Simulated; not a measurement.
# Timings for C2H7BO2S: PBE, CCSD(T) and more

C2H7BO2S (SMILES CCSB(O)O) has 13 atoms, and is taken here as neutral and with spin multiplicity 1. A run at the CCSD(T)/def2-TZVPP level (295 basis functions) needed 7.5 s, on one NVIDIA H100 GPU and 2 threads of an AMD EPYC 7R13 (Zen 3). Every run below took under ten seconds.

Neighbour distances include: C–S 1.82 Å, B–S 1.82 Å, B–O 1.36 to 1.37 Å, C–C 1.52 Å. Single points, run with an electronic-structure code. Each run used one NVIDIA H100 GPU and 2 threads of an AMD EPYC 7R13 (Zen 3).

| Method | Basis | Energy (hartree) | Correlation energy (hartree) | HOMO–LUMO gap (eV) | Dipole (D) | Wall time | Notes |
| --- | --- | --- | --- | --- | --- | --- | --- |
| PBE-D4 | def2-TZVPP (295 functions) | −653.70231 | – | 5.30 | 2.73 | 6.0 s | also forces |
| r²SCAN-D4 | def2-TZVPP (295 functions) | −654.01392 | – | 6.08 | 2.86 | 7.0 s | also forces |
| PBE0-D4 | def2-TZVPP (295 functions) | −653.75409 | – | 7.39 | – | 7.0 s |  |
| ωB97M-V | def2-TZVPP (295 functions) | −654.05583 | – | 11.11 | 2.79 | 5.5 s | also forces |
| ωB97X-V | def2-TZVPP (295 functions) | −654.03755 | – | 11.66 | – | 6.0 s |  |
| B2PLYP | def2-TZVPP (295 functions) | −653.85300 | – | – | – | 4.8 s | 10 frozen orbitals |
| MP2 | def2-QZVPP (565 functions) | −653.22513 | −1.18700 | – | – | 5.5 s | 10 frozen orbitals |
| CCSD(T) | def2-TZVPP (295 functions) | −653.20811 | −1.19315 | – | – | 7.5 s | 10 frozen orbitals |

No ratio to PBE-D4/def2-TZVPP is drawn for the higher levels, because of different settings or a GPU on a shared host.

The CCSD(T)/def2-TZVPP run was launched with `dft run in.yaml --threads 2 --pin off --events-out ev --progress --plain --max-ram 32768MiB --backend cuda --devices 0, --max-vram 18GiB`.

Each time is the wall time of a single run on a shared host, where other jobs can slow it. Other jobs may have used the GPU too. The times of the program are those of a development build of December 2026. Unless noted, its times include a search for a lower state from other starts. Results belong to these settings; their convergence is not shown here.
